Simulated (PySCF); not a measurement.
# C5H6NS at 2 levels of theory: results, times and hardware

C5H6NS (SMILES C=CCC([S-])C#N) has 13 atoms, and is taken here with a charge of −1 and with spin multiplicity 1. An NMR calculation at the PBE0/pcSseg-1 level (156 basis functions) finished in 46 s in PySCF, on 1 thread of an Intel Xeon at 2.5 GHz. Every run below took under a minute.

Neighbour distances: C–S 1.82 Å, C–N 1.15 Å, C–C 1.32 to 1.55 Å, C–H 1.08 to 1.10 Å. NMR calculation, run with PySCF 2.14.0 (with in-house routines). Settings: pcSseg-1 (156 functions); density fitting. PBE0 took 46 s on 1 thread of an Intel Xeon at 2.5 GHz. Result: mean C shielding 88.9 ppm, mean H shielding 27.76 ppm, HOMO–LUMO gap 3.84 eV.

Another geometry was used too. Neighbour distances: C–S 1.87 Å, C–N 1.16 Å, C–C 1.35 to 1.51 Å, C–H 1.08 to 1.20 Å. TDDFT calculation with polarisability and fields on a grid, run with PySCF 2.14.0 (with in-house routines). Settings: def2-SVPD (195 functions); density fitting. CAM-B3LYP (5 singlets and 2 triplets) took 56 s on 1 thread of an Arm Neoverse N1. Result: lowest singlet excitation 3.71 eV, HOMO–LUMO gap 6.12 eV.

Times are wall-clock times, each measured once on a shared host, where other jobs can slow it. Results belong to these settings; their convergence is not shown here.
